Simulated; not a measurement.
# Sr6O7: results and run times by method

Sr6O7 has 13 atoms, and is taken here as neutral and with spin multiplicity 3, which need not be its ground state. A run at the B3LYP-D4/def2-SVP level (236 basis functions) took 74 s, on 4 threads of an Arm Neoverse V2, building on an earlier run. Every run below took under five minutes.

Neighbour distances: Sr–Sr 3.44 to 4.72 Å, Sr–O 2.30 to 2.56 Å, O–O 1.52 Å. Single points, computed with an electronic-structure code. Settings: def2-SVP (236 functions); unrestricted; no search from other starts; core potential. Hardware for each run: 4 threads of an Arm Neoverse V2.
- PBE-D4 (started from an earlier run): 66 s; energy −710.46059 hartree
- B3LYP-D4 (started from an earlier run): 74 s; energy −711.02812 hartree
- PBE0-D4: 91 s; energy −710.33389 hartree

No ratio to PBE-D4 is drawn for B3LYP-D4 or PBE0-D4, because of different settings or a start from an earlier run.

The B3LYP-D4 run was launched with `dft run in.yaml --threads 4 --pin off --events-out ev --progress --plain --max-ram 6963MiB`.

Times are wall-clock times, each measured once on a shared host, where other jobs can slow it. The program was a development build of December 2026, and later builds may differ in speed. Results belong to these settings; their convergence is not shown here.
